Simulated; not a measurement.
# The cost of calculations on YMn3N4

The system is a crystal of composition YMn3N4. A run at the r²SCAN level (8 atoms, 8×8×8 k mesh) needed 27 s, on 1 thread of an Intel Xeon Platinum 8375C (Ice Lake). Every run below took under a minute.

Cell: 8 atoms, space group P-43m, edges of 4.473 Å, angles of 90°, 11.18 Å³ per atom. Single points with forces and stress, run with an electronic-structure code. Settings: no spin polarisation. Each one ran with 1 thread of an Intel Xeon Platinum 8375C (Ice Lake).

| Method | Basis | k mesh | Gap (eV) | Pressure (GPa) | Largest force (eV/Å) | Wall time |
| --- | --- | --- | --- | --- | --- | --- |
| PBE | PAW, 420 eV | 6×6×6 | none | 0.1 | 0.030 | 6.7 s |
| r²SCAN | PAW, 500 eV | 8×8×8 | none | −3.6 | 0.127 | 27 s |

No ratio is drawn from the two times, since the runs differ in settings.

The r²SCAN run was launched with `dft run input.yaml --threads 1 --pin off --max-ram 2560MiB --backend cpu --events-out ev --progress --plain --runs-dir out`.

Each time is the wall time of a single run on a host shared with other jobs, which makes it rough. The times of the program are those of a development build of December 2026. The results hold for the settings shown, and need not be converged.
